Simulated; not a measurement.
# The cost of calculations on BeNH3

BeNH3 has 5 atoms, and is taken here as neutral and with spin multiplicity 3, which need not be its ground state. A run at the CCSD(T)/def2-QZVPP level (183 basis functions) needed 2.7 min, on 4 threads of an Arm Neoverse V1. Every run below took under five minutes.

Neighbour distances: Be–N 1.50 Å, N–H 1.01 Å, Be–H 1.34 Å. Single points, run with an electronic-structure code. Settings: unrestricted.

| Method | Basis | Energy (hartree) | Correlation energy (hartree) | Wall time | Hardware | Notes |
| --- | --- | --- | --- | --- | --- | --- |
| BLYP | def2-QZVPP (183 functions) | −71.13098 | – | 43 s | 1 thread, Arm Neoverse V1 |  |
| PBE | def2-QZVPP (183 functions) | −71.05024 | – | 37 s | 1 thread, Arm Neoverse V1 |  |
| B97M-V | def2-QZVPP (183 functions) | −71.16163 | – | 2.9 min | 1 thread, Arm Neoverse V1 |  |
| r²SCAN | def2-QZVPP (183 functions) | −71.10790 | – | 84 s | 1 thread, Arm Neoverse V1 |  |
| HF | def2-QZVPP (183 functions) | −70.71048 | – | 12 s | 1 thread, Arm Neoverse V1 |  |
| B3LYP | def2-QZVPP (183 functions) | −71.16157 | – | 49 s | 1 thread, Arm Neoverse V1 |  |
| PBE0 | def2-QZVPP (183 functions) | −71.05163 | – | 32 s | 1 thread, Arm Neoverse V1 |  |
| ωB97M-V | def2-QZVPP (183 functions) | −71.09816 | – | 75 s | 1 thread, Arm Neoverse V1 |  |
| B2PLYP | def2-QZVPP (183 functions) | −71.08178 | – | 84 s | 1 thread, Arm Neoverse V1 | 2 frozen orbitals |
| CCSD(T) | def2-TZVPP (92 functions) | −70.96020 | −0.25722 | 11 s | 1 × NVIDIA H100 + 2 threads, AMD EPYC 7R13 (Zen 3) | 2 frozen orbitals |
| CCSD(T) | def2-QZVPP (183 functions) | −70.98480 | −0.27433 | 2.7 min | 4 threads, Arm Neoverse V1 | 2 frozen orbitals |

No ratio to PBE/def2-QZVPP is drawn for the higher levels, because of different hardware or settings or searches for a lower state.

The CCSD(T)/def2-QZVPP run was launched with `dft run in.yaml --threads 4 --pin off --events-out ev --progress --plain --max-ram 9574MiB`.

Times are wall-clock times, each measured once on a host shared with other jobs, which makes it rough. Other jobs may have used the GPU too. The program was a development build of December 2026, and later builds may differ in speed. Unless noted, its times include a search for a lower state from other starts. The results hold for the settings shown, and need not be converged.
